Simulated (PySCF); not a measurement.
# How long does CAM-B3LYP take for C2H6CeO2?

C2H6CeO2 has 11 atoms, and is taken here with a charge of +1 and with spin multiplicity 1. A run at the CAM-B3LYP level (119 basis functions) needed 8.4 s in PySCF, on 2 threads of an Arm Neoverse V2, building on an earlier run. Every run below took under a minute.

Neighbour distances: Ce–O 2.05 Å, Ce–C 3.44 Å, C–O 1.41 Å, C–H 1.10 Å. Single points with forces, computed with PySCF 2.14.0. Settings: Ce lcecp-1-SVP with ECP47, O def2-SVP, C def2-SVP, H def2-SVP (119 functions); density fitting; one f electron in the core, outside the multiplicity; started from an earlier run. Hardware for each run: 2 threads of an Arm Neoverse V2.
- TPSS: 11 s; energy −262.26931 hartree, HOMO–LUMO gap 3.77 eV
- CAM-B3LYP: 8.4 s; energy −262.08060 hartree, HOMO–LUMO gap 7.59 eV

No cost ratio is given, because of a start from an earlier run.

The CAM-B3LYP run was launched with `OMP_NUM_THREADS=2 python run.py`.

Each time is the wall time of a single run on a shared host, where other jobs can slow it. Results belong to these settings; their convergence is not shown here.
